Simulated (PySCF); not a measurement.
# C7H6FO at 2 levels of theory: results, times and hardware

C7H6FO (SMILES O[CH-]c1cccc(F)c1) has 15 atoms, and is taken here with a charge of −1 and with spin multiplicity 1. A TDDFT calculation at the CAM-B3LYP/def2-SVPD level (234 basis functions) needed 50 s in PySCF, on 1 thread of an Intel Xeon Platinum 8259CL (Cascade Lake). Every run below took under a minute.

Neighbour distances include: C–F 1.37 Å, C–O 1.40 Å, C–C 1.37 to 1.45 Å, O–H 0.97 Å. TDDFT calculation with polarisability, run with PySCF 2.14.0 (with in-house routines). Settings: def2-SVPD (234 functions); density fitting. CAM-B3LYP (6 singlets) took 50 s on 1 thread of an Intel Xeon Platinum 8259CL (Cascade Lake). Result: lowest singlet excitation 2.66 eV, HOMO–LUMO gap 5.28 eV.

The geometry is the same as above. Single point, computed with PySCF 2.14.0 (with in-house routines). Settings: ma-def2-SVP (192 functions); density fitting; continuum solvent, water. ωB97X-D3(BJ) took 19 s on 1 thread of an Intel Xeon Platinum 8259CL (Cascade Lake). Result: energy −445.32532 hartree, HOMO–LUMO gap 7.36 eV.

Each time is the wall time of a single run on a host shared with other jobs, which makes it rough. Results belong to these settings; their convergence is not shown here.
